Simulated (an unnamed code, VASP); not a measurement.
# How long does HSE06 take for BSi23O47?

The system is a supercell of composition BSi23O47 with a charge of −1 per cell. A run at the HSE06 level (71 atoms, 1×1×1 k mesh) took 7.5 min in VASP, on one NVIDIA H100 GPU and 4 MPI ranks on an AMD EPYC 7R13 (Zen 3).

Cell: 71 atoms, edges of 10.042, 10.042 and 11.019 Å, angles of 90°, 90° and 120°, 13.55 Å³ per atom. Single points with forces and stress, computed with VASP 6.6.1. Settings: a 1×1×1 k mesh; no spin polarisation.
- PBE (plane waves to 520 eV with PAW (B, O, Si); also fields on a grid): 6.3 min with 1 MPI rank on an AMD EPYC (Zen 5); largest force 0.046 eV/Å
- r²SCAN (plane waves to 580 eV with PAW (B, O, Si)): 19 min with 1 MPI rank on an AMD EPYC (Zen 5); largest force 0.425 eV/Å
- HSE06 (plane waves to 520 eV with PAW (B, O, Si); PRECFOCK = Fast): 7.5 min on one NVIDIA H100 GPU and 4 MPI ranks on an AMD EPYC 7R13 (Zen 3); largest force 0.484 eV/Å

No ratio to PBE is drawn for r²SCAN or HSE06, since the runs differ in hardware or settings. The times of r²SCAN and HSE06 include a first step with PBE, which took 5.6 min and 98 s.

The cell is the same as above. Single points with forces, run with the unnamed code. Settings: no spin polarisation. Each run used 8 threads of an Intel Xeon 6975P-C (Granite Rapids).
- PBE (plane waves to 420 eV with PAW (an earlier set); 2×2×2 shifted mesh; started from an earlier run; also populations and analysis of states): gap 4.08 eV, largest force 0.076 eV/Å
- r²SCAN (plane waves to 500 eV with PAW (an earlier set); 1×1×1 mesh): gap 4.25 eV, largest force 0.443 eV/Å
- HSE06 (plane waves to 420 eV with PAW (an earlier set); 1×1×1 mesh; started from an earlier run; also populations and analysis of states): gap 5.12 eV, largest force 0.471 eV/Å

No ratio to PBE is drawn for r²SCAN or HSE06, since the runs differ in settings.

Each step of the HSE06 (VASP) run was launched with `mpirun -np 4 vasp_gam > vasp.out`.

Times are wall-clock times, each measured once on a host shared with other jobs, which makes it rough. Other jobs may have used the GPU too. The unnamed code was a development build of December 2026. Gaps lie between the cell's highest filled and lowest empty level on the k mesh. The 1×1×1 mesh is coarse, and a denser one would cost more. The results hold for the settings shown, and need not be converged.
